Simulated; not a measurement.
# Timings for Ge6H8Br4: PBE, B3LYP and more

Ge6H8Br4 has 18 atoms, and is taken here as neutral and with spin multiplicity 1. A run at the B3LYP-D4/6-31G level (286 basis functions) finished in 10 s, on 4 threads of an AMD EPYC 9R45 (Zen 5). Every run below took under a minute.

Neighbour distances: Ge–Br 2.33 to 2.34 Å, Ge–Ge 2.43 to 2.44 Å, Ge–H 1.53 to 1.54 Å. Single points, run with an electronic-structure code. Settings: no search from other starts. Hardware for each run: 4 threads of an AMD EPYC 9R45 (Zen 5).
- PBE-D4 (def2-SVP, 360 functions; started from an earlier run): 4.1 s; energy −22757.49809 hartree, HOMO–LUMO gap 3.11 eV
- r²SCAN-D4 (def2-SVP, 360 functions; started from an earlier run; also forces): 9.5 s; energy −22760.87636 hartree, HOMO–LUMO gap 3.47 eV, dipole 2.67 D
- HF (6-31G, 286 functions): 9.0 s; energy −22743.21472 hartree, HOMO–LUMO gap 9.89 eV
- B3LYP-D4 (6-31G, 286 functions): 10 s; energy −22760.52773 hartree, HOMO–LUMO gap 4.39 eV

At the same numerical settings on the same kind of machine, B3LYP-D4/6-31G took about 1.1 times as long as HF/6-31G.

The B3LYP-D4/6-31G run was launched with `dft run in.yaml --threads 4 --pin off --events-out ev --progress --plain --max-ram 6963MiB`.

Times are wall-clock times, each measured once on a shared host, where other jobs can slow it. The program was a development build of December 2026, and later builds may differ in speed. Results belong to these settings; their convergence is not shown here.
